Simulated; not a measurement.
# Si128C127O at 2 levels of theory: results, times and hardware

The system is a supercell of composition Si128C127O with a charge of +1 per cell. A run at the HSE06 level (256 atoms, 1×1×1 shifted k mesh) took 6.4 min, on one NVIDIA GB200 GPU and 8 threads of an Arm Neoverse V2.

Cell: 256 atoms, edges of 12.312, 10.663 and 20.152 Å, angles of 90°, 10.33 Å³ per atom. Single point with forces, populations and analysis of states, computed with an electronic-structure code. Settings: plane waves to 420 eV with PAW; a 1×1×1 shifted k mesh; spin-polarised; symmetry off. HSE06 took 6.4 min on one NVIDIA GB200 GPU and 8 threads of an Arm Neoverse V2. Result: gap 0.92 eV, largest force 0.508 eV/Å, net moment 1.00 μB.

The forces show that the atoms are well away from equilibrium.

Starting cell: 256 atoms, edges of 12.312, 10.663 and 20.152 Å, angles of 90°, 10.33 Å³ per atom. Its atoms' positions may differ from those above. Relaxation of the atoms, run with an electronic-structure code. Further output: populations. Settings: plane waves to 420 eV with PAW; a 1×1×1 shifted k mesh; spin-polarised; symmetry off. PBEsol took 20 s on one NVIDIA GB200 GPU and 8 threads of an Arm Neoverse V2. Result: gap 0.29 eV, net moment 1.00 μB.

The HSE06 run was launched with `dft run in.yaml --threads 8 --pin off --max-ram 118750MiB --runs-dir r --events-out ev --progress --plain --backend cuda --devices 0, --max-vram 170GiB`.

Times are wall-clock times, each measured once on a shared host, where other jobs can slow it. Other jobs may have used the GPU too. The program was a development build of December 2026, and later builds may differ in speed. With spin, its times can include a search for a lower state. Gaps lie between the cell's highest filled and lowest empty level on the k mesh. Results belong to these settings; their convergence is not shown here.
